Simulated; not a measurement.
# The cost of calculations on MnPd2Au

The system is a crystal of composition MnPd2Au. A relaxation of cell and atoms at the r²SCAN level (4 atoms, 12×12×12 k mesh) needed 5.3 min, on 1 thread of an Arm Neoverse V1.

Starting cell: 4 atoms, space group Fm-3m, edges of 4.468 Å, angles of 60°, 15.77 Å³ per atom. Relaxations of cell and atoms, computed with an electronic-structure code. Further output: populations. Settings: a 12×12×12 k mesh; spin-polarised. Each one ran with 1 thread of an Arm Neoverse V1.

| Method | Basis | Relaxed volume (Å³/atom) | Gap (eV) | Net moment (μB) | Wall time |
| --- | --- | --- | --- | --- | --- |
| PBE | PAW, 420 eV | 16.01 | none | 4.61 | 2.0 min |
| r²SCAN | PAW, 500 eV | 15.73 | none | 4.71 | 5.3 min |

No cost ratio is given, since the runs differ in settings.

The r²SCAN run was launched with `dft run input.yaml --threads 1 --pin off --max-ram 2560MiB --backend cpu --events-out ev --progress --plain --runs-dir out`.

Times are wall-clock times, each measured once on a host shared with other jobs, which makes it rough. The program was a development build of December 2026, and later builds may differ in speed. With spin, its times can include a search for a lower state. Some runs may not have reached the lowest state. Results belong to these settings; their convergence is not shown here.
